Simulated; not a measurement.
# What PBE and CCSD(T) cost for CH5BGe

CH5BGe has 8 atoms, and is taken here as neutral and with spin multiplicity 1. A run at the CCSD(T)/def2-TZVPP level (180 basis functions) took 55 s, on 2 threads of an Arm Neoverse V2. Every run below took under a minute.

Neighbour distances include: Ge–C 1.79 Å, B–Ge 2.01 Å, Ge–H 1.53 Å, C–H 1.08 Å. Single points, run with an electronic-structure code. Settings: def2-TZVPP (180 functions). Each one ran with 2 threads of an Arm Neoverse V2.

| Method | Energy (hartree) | Correlation energy (hartree) | HOMO–LUMO gap (eV) | Wall time | Notes |
| --- | --- | --- | --- | --- | --- |
| PBE-D4 | −2142.48463 | – | – | 1.8 s |  |
| r²SCAN-D4 | −2142.84607 | – | – | 3.5 s |  |
| B3LYP-D4 | −2142.96718 | – | – | 2.7 s |  |
| PBE0-D4 | −2142.54909 | – | 3.75 | 2.7 s |  |
| ωB97M-V | −2142.73268 | – | – | 8.5 s |  |
| CCSD(T) | −2141.34381 | −0.58476 | – | 55 s | 11 frozen orbitals |

At the same numerical settings on the same kind of machine, r²SCAN-D4 took about 2.0 times as long as PBE-D4, ωB97M-V about 4.9 times and CCSD(T) about 31 times.

The CCSD(T) run was launched with `dft run in.yaml --threads 2 --pin off --events-out ev --progress --plain --max-ram 4352MiB`.

Times are wall-clock times, each measured once on a host shared with other jobs, which makes it rough. The program was a development build of December 2026, and later builds may differ in speed. Unless noted, its times include a search for a lower state from other starts. Results belong to these settings; their convergence is not shown here.
